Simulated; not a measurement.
# The cost of calculations on BSiNH5

BSiNH5 has 8 atoms, and is taken here with a charge of −1 and with spin multiplicity 1. A run at the CCSD(T)/def2-TZVPPD level (207 basis functions) finished in 52 s, on 2 threads of an Arm Neoverse V1. Every run below took under a minute.

Neighbour distances: Si–N 2.11 Å, B–Si 1.89 Å, N–H 1.01 to 1.02 Å, B–H 1.22 to 1.24 Å. Single points, computed with an electronic-structure code. Settings: def2-TZVPPD (207 functions). Hardware for each run: 2 threads of an Arm Neoverse V1.

| Method | Energy (hartree) | Correlation energy (hartree) | HOMO–LUMO gap (eV) | Wall time | Notes |
| --- | --- | --- | --- | --- | --- |
| PBE-D4 | −371.84021 | – | – | 2.8 s |  |
| r²SCAN-D4 | −372.01582 | – | – | 4.6 s |  |
| B3LYP-D4 | −372.13616 | – | – | 3.5 s |  |
| PBE0-D4 | −371.87315 | – | 2.44 | 3.1 s |  |
| ωB97M-V | −372.02527 | – | – | 11 s |  |
| CCSD(T) | −371.47003 | −0.54083 | – | 52 s | 7 frozen orbitals |

At the same numerical settings on the same kind of machine, r²SCAN-D4 took about 1.6 times as long as PBE-D4, ωB97M-V about 3.7 times and CCSD(T) about 19 times. The highest filled level lies above zero in at least one run, where the extra charge is then held only by the finite basis.

The CCSD(T) run was launched with `dft run in.yaml --threads 2 --pin off --events-out ev --progress --plain --max-ram 4352MiB`.

Each time is the wall time of a single run on a host shared with other jobs, which makes it rough. The times of the program are those of a development build of December 2026. Unless noted, its times include a search for a lower state from other starts. Results belong to these settings; their convergence is not shown here.
